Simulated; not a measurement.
What r²SCAN and CCSD(T) cost for C2H7BSi

C2H7BSi (SMILES C[B][SiH+]C) has 11 atoms, and is taken here with a charge of +1 and with spin multiplicity 2. A run at the CCSD(T)/def2-SVP level (95 basis functions) took 18 s, on 2 threads of an Arm Neoverse V1.

Neighbour distances include: Si–C 1.85 Å, B–Si 1.91 Å, B–C 1.49 Å, Si–H 1.48 Å. Single points, run with an electronic-structure code. Settings: unrestricted. Each one ran with 2 threads of an Arm Neoverse V1.

Method   Basis                       Energy (hartree)  Correlation energy (hartree)  Wall time  Notes
PBE0     def2-TZVPD (217 functions)  −394.21772        –                             12 s       also forces
MP2      def2-TZVPP (233 functions)  −393.69719        −0.51961                      12 s       8 frozen orbitals
CCSD(T)  def2-SVP (95 functions)     −393.45824        −0.49929                      18 s       8 frozen orbitals

No ratio to PBE0/def2-TZVPD is drawn for MP2/def2-TZVPP or CCSD(T)/def2-SVP, since the runs differ in settings.

Another geometry was used too. Neighbour distances include: Si–C 1.89 Å, B–Si 1.88 Å, B–C 1.50 Å, Si–H 1.46 Å. Single point, run with an electronic-structure code. Settings: def2-SVP (95 functions); unrestricted; no search from other starts. r²SCAN-D4 took 3.3 s on 2 threads of an Arm Neoverse V1. Result: energy −394.16273 hartree.

The CCSD(T)/def2-SVP run was launched with:
    dft run input.yaml --threads 2 --pin off --max-ram 4350MiB --events-out events.jsonl --progress --plain --runs-dir runs

Each time is the wall time of a single run on a shared host, where other jobs can slow it. The times of the program are those of a development build of December 2026. Unless noted, its times include a search for a lower state from other starts. Results belong to these settings; their convergence is not shown here.
